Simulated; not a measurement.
# CH5AlOS: results and run times by method

CH5AlOS (SMILES [CH3][Al]([OH])[SH]) has 9 atoms, and is taken here as neutral and with spin multiplicity 3, which need not be its ground state. A run at the PBE0/def2-TZVPD level (211 basis functions) needed 2.2 min, on 1 thread of an Intel Xeon at 2.5 GHz (Skylake/Cascade Lake).

Neighbour distances include: Al–S 2.20 Å, Al–O 1.70 Å, Al–C 1.94 Å, S–H 1.35 Å. Single point, computed with an electronic-structure code. Settings: def2-TZVPD (211 functions); unrestricted. PBE0 took 2.2 min on 1 thread of an Intel Xeon at 2.5 GHz (Skylake/Cascade Lake). Result: energy −756.56011 hartree.

Another geometry was used too. Neighbour distances include: Al–S 2.21 Å, Al–O 1.64 Å, Al–C 1.99 Å, S–H 1.33 Å. Single point, computed with an electronic-structure code. Settings: def2-SVP (89 functions); unrestricted; no search from other starts. r²SCAN-D4 took 22 s on 1 thread of an Intel Xeon at 2.5 GHz (Skylake/Cascade Lake). Result: energy −756.45014 hartree.

A busy host probably lengthened the run of r²SCAN-D4.

The PBE0/def2-TZVPD run was launched with `dft run input.yaml --threads 1 --pin off --max-ram 2610MiB --events-out events.jsonl --progress --plain --runs-dir runs`.

Each time is the wall time of a single run on a host shared with other jobs, which makes it rough. The times of the program are those of a development build of December 2026. Unless noted, its times include a search for a lower state from other starts. The results hold for the settings shown, and need not be converged.
